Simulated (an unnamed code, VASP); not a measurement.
What r²SCAN cost for GaSeCl

The system is a crystal of composition GaSeCl. A relaxation of cell and atoms at the r²SCAN+rVV10 level (12 atoms, 4×2×6 k mesh) took 3.4 min in the unnamed code, on 4 threads of an Arm Neoverse V2.

Starting cell: 12 atoms, space group Pnnm, edges of 5.507, 14.937 and 3.789 Å, angles of 90°, 25.97 Å³ per atom. Relaxation of cell and atoms, computed with the unnamed code. Settings: plane waves to 500 eV with PAW; a 4×2×6 k mesh; no spin polarisation. r²SCAN+rVV10 took 3.4 min on 4 threads of an Arm Neoverse V2. Result: relaxed volume 25.04 Å³/atom, gap 3.11 eV.

The cell is the same as at the start above. Single point with forces, stress and fields on a grid, run with VASP 6.6.1. Settings: plane waves to 500 eV with PAW (Cl, Ga_d, Se); a 4×2×6 k mesh; no spin polarisation; PBEsol. Result: gap 2.58 eV, pressure 0.0 GPa, largest force 0.053 eV/Å.

The r²SCAN+rVV10 run was launched with:
    dft run input.yaml --threads 4 --pin off --max-ram 4608MiB --backend cpu --events-out ev --progress --plain --runs-dir out

Each time is the wall time of a single run on a host shared with other jobs, which makes it rough. The times of the unnamed code are those of a development build of December 2026. Gaps are read on the k mesh, which can miss the band edges. The results hold for the settings shown, and need not be converged.
